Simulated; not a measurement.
# C2H6BFN2: results and run times by method

C2H6BFN2 (SMILES NC1NCB1F) has 12 atoms, and is taken here as neutral and with spin multiplicity 1. A run at the CCSD(T)/def2-TZVPP level (270 basis functions) took 7.5 min, on 4 threads of an Arm Neoverse N1. Every run below took under ten minutes.

Neighbour distances include: B–F 1.31 Å, C–N 1.43 to 1.50 Å, B–C 1.57 to 1.58 Å, N–H 1.01 Å. Single points, computed with an electronic-structure code. Each run used 4 threads of an Arm Neoverse N1.

| Method | Basis | Energy (hartree) | Correlation energy (hartree) | HOMO–LUMO gap (eV) | Dipole (D) | Wall time | Notes |
| --- | --- | --- | --- | --- | --- | --- | --- |
| PBE-D4 | def2-TZVPP (270 functions) | −313.80099 | – | 3.74 | 1.89 | 4.5 s | also forces |
| r²SCAN-D4 | def2-TZVPP (270 functions) | −313.99708 | – | 4.41 | 1.93 | 9.0 s | also forces |
| B3LYP-D4 | def2-TZVPP (270 functions) | −314.18372 | – | 5.72 | 1.97 | 8.0 s | also forces |
| PBE0-D4 | def2-TZVPP (270 functions) | −313.82119 | – | 6.21 | – | 4.9 s |  |
| ωB97X-V | def2-TZVPP (270 functions) | −314.06970 | – | 10.90 | – | 14 s |  |
| B2PLYP | def2-TZVPP (270 functions) | −313.92647 | – | – | – | 10 s | 6 frozen orbitals |
| MP2 | def2-QZVPP (522 functions) | −313.58061 | −1.17497 | – | – | 45 s | 6 frozen orbitals |
| CCSD(T) | def2-TZVPP (270 functions) | −313.56091 | −1.16964 | – | – | 7.5 min | 6 frozen orbitals |

With matching settings and hardware, r²SCAN-D4/def2-TZVPP took about 2.0 times as long as PBE-D4/def2-TZVPP, and B3LYP-D4/def2-TZVPP about 1.8 times. No ratio to PBE-D4/def2-TZVPP is drawn for the other higher levels, since the runs differ in settings.

The CCSD(T)/def2-TZVPP run was launched with `dft run in.yaml --threads 4 --pin off --events-out ev --progress --plain --max-ram 10444MiB`.

Times are wall-clock times, each measured once on a shared host, where other jobs can slow it. The program was a development build of December 2026, and later builds may differ in speed. Unless noted, its times include a search for a lower state from other starts. The results hold for the settings shown, and need not be converged.
